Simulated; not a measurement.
# C32H18S2 at 2 levels of theory: results, times and hardware

C32H18S2 has 52 atoms, and is taken here with a charge of +1 and with spin multiplicity 2. A run at the PBE0-D4/def2-TZVP level (1174 basis functions) needed 16 s, on one NVIDIA H100 GPU and 2 threads of an AMD EPYC 7R13 (Zen 3). Every run below took under a minute.

Neighbour distances: C–S 1.68 to 1.77 Å, C–C 1.23 to 1.42 Å, S–H 1.35 to 1.36 Å, C–H 1.09 Å. Single points, computed with an electronic-structure code. Settings: def2-TZVP (1174 functions); unrestricted; no search from other starts; density fitting. Hardware for each run: one NVIDIA H100 GPU and 2 threads of an AMD EPYC 7R13 (Zen 3).

| Method | Energy (hartree) | Wall time | Notes |
| --- | --- | --- | --- |
| PBE-D4 | −2024.82032 | 9.5 s | started from an earlier run |
| PBE0-D4 | −2024.93378 | 16 s |  |

No cost ratio is given, since the runs differ in settings.

The PBE0-D4 run was launched with `dft run in.yaml --threads 2 --pin off --events-out ev --progress --plain --max-ram 31744MiB --backend cuda --devices 0, --max-vram 18GiB`.

Each time is the wall time of a single run on a shared host, where other jobs can slow it. Other jobs may have used the GPU too. The times of the program are those of a development build of December 2026. The results hold for the settings shown, and need not be converged.
